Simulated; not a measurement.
# C5H6O2S at 2 levels of theory: results, times and hardware

C5H6O2S (SMILES CCOC(=O)C=C=S) has 14 atoms, and is taken here as neutral and with spin multiplicity 1. A run at the r²SCAN-D4/def2-SVP level (146 basis functions) finished in 1.8 s, on 4 threads of an Arm Neoverse V2. Every run below took under ten seconds.

Neighbour distances: C–S 1.55 Å, C–O 1.20 to 1.43 Å, C–C 1.31 to 1.52 Å, C–H 1.08 to 1.09 Å. Single points, run with an electronic-structure code. Hardware for each run: 4 threads of an Arm Neoverse V2.

| Method | Basis | Energy (hartree) | Wall time | Notes |
| --- | --- | --- | --- | --- |
| r²SCAN-D4 | def2-SVP (146 functions) | −742.16189 | 1.8 s | no search from other starts |
| HF | STO-3G (50 functions) | −731.30193 | 0.18 s |  |

No cost ratio is given, since the runs differ in settings.

The r²SCAN-D4/def2-SVP run was launched with `dft run input.yaml --threads 4 --pin off --max-ram 7830MiB --events-out events.jsonl --progress --plain --runs-dir runs`.

Times are wall-clock times, each measured once on a host shared with other jobs, which makes it rough. The program was a development build of December 2026, and later builds may differ in speed. Unless noted, its times include a search for a lower state from other starts. Results belong to these settings; their convergence is not shown here.
